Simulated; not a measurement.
# How long does MP2 take for CH2BF2O?

CH2BF2O has 7 atoms, and is taken here as neutral and with spin multiplicity 2. A run at the MP2/def2-SVP level (80 basis functions) finished in 1.2 s, on 1 thread of an Arm Neoverse V1. Every run below took under a minute.

Neighbour distances include: C–O 1.34 Å, B–F 1.32 to 1.33 Å, B–C 1.52 Å, O–H 0.96 Å. Single points, run with an electronic-structure code. Settings: def2-SVP (80 functions); unrestricted. Each one ran with 1 thread of an Arm Neoverse V1.
- PBE: 2.7 s; energy −338.53119 hartree
- HF: 0.91 s; energy −337.28562 hartree
- B3LYP: 3.6 s; energy −338.89168 hartree
- ωB97M-V: 15 s; energy −338.78799 hartree
- MP2 (5 frozen orbitals): 1.2 s; energy −338.02808 hartree, correlation energy −0.74246 hartree

No ratio to PBE is drawn for B3LYP, ωB97M-V or MP2, because of searches for a lower state.

The MP2 run was launched with `dft run run.yaml --threads 1 --pin off --max-ram 3480MiB --events-out events.jsonl --progress --plain --runs-dir runs`.

Times are wall-clock times, each measured once on a shared host, where other jobs can slow it. The program was a development build of December 2026, and later builds may differ in speed. Unless noted, its times include a search for a lower state from other starts. The results hold for the settings shown, and need not be converged.
